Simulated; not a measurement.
The cost of calculations on Ba4Zr3SnO12

The system is a periodic cell of composition Ba4Zr3SnO12. A run at the HSE06 level (40 atoms, 1×1×1 k mesh) took 73 s, on 7 threads of an Arm Neoverse V2.

Cell: 40 atoms, edges of 8.329 Å, angles of 90°, 14.44 Å³ per atom. Single point with forces, populations and analysis of states, computed with an electronic-structure code. Settings: plane waves to 420 eV with PAW; a 1×1×1 k mesh; no spin polarisation. HSE06 took 73 s on 7 threads of an Arm Neoverse V2. Result: gap 5.26 eV, largest force 0.321 eV/Å.

Starting cell: 40 atoms, edges of 8.326 Å, angles of 90°, 14.43 Å³ per atom. Relaxation of the atoms and part of the cell, computed with an electronic-structure code. Further output: populations. Settings: plane waves to 420 eV with PAW; a 1×1×1 shifted k mesh; no spin polarisation; symmetry off. PBEsol took 24 s on 7 threads of an Arm Neoverse V2. Result: relaxed volume 14.44 Å³/atom, gap 4.36 eV.

The HSE06 run was launched with:
    dft run in.yaml --threads 7 --pin off --max-ram 13300MiB --runs-dir r --events-out ev --progress --plain

Each time is the wall time of a single run on a shared host, where other jobs can slow it. The times of the program are those of a development build of December 2026. Gaps are read on the k mesh, which can miss the band edges. The 1×1×1 mesh is coarse, and a denser one would cost more. The results hold for the settings shown, and need not be converged.
